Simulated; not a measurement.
# The cost of calculations on PtPb2

The system is a crystal of composition PtPb2. A relaxation of cell and atoms at the r²SCAN level (3 atoms, 12×12×12 k mesh) finished in 1.8 min, on 1 thread of an Arm Neoverse V1.

Starting cell: 3 atoms, space group Fm-3m, edges of 4.687 Å, angles of 60°, 24.27 Å³ per atom. Relaxation of cell and atoms, run with an electronic-structure code. Settings: plane waves to 500 eV with PAW; a 12×12×12 k mesh; no spin polarisation. r²SCAN took 1.8 min on 1 thread of an Arm Neoverse V1. Result: relaxed volume 25.71 Å³/atom, no gap.

Starting cell: 3 atoms, space group Fm-3m, edges of 4.669 Å, angles of 60°, 23.99 Å³ per atom. Relaxation of cell and atoms, computed with an electronic-structure code. Settings: plane waves to 420 eV with PAW; a 12×12×12 k mesh; no spin polarisation. PBEsol took 38 s on 1 thread of an Intel Xeon Platinum 8259CL (Cascade Lake). Result: relaxed volume 25.16 Å³/atom, no gap.

The r²SCAN run was launched with `dft run input.yaml --threads 1 --pin off --max-ram 2560MiB --backend cpu --events-out ev --progress --plain --runs-dir out`.

Times are wall-clock times, each measured once on a shared host, where other jobs can slow it. The times of the program are those of a development build of December 2026. Results belong to these settings; their convergence is not shown here.
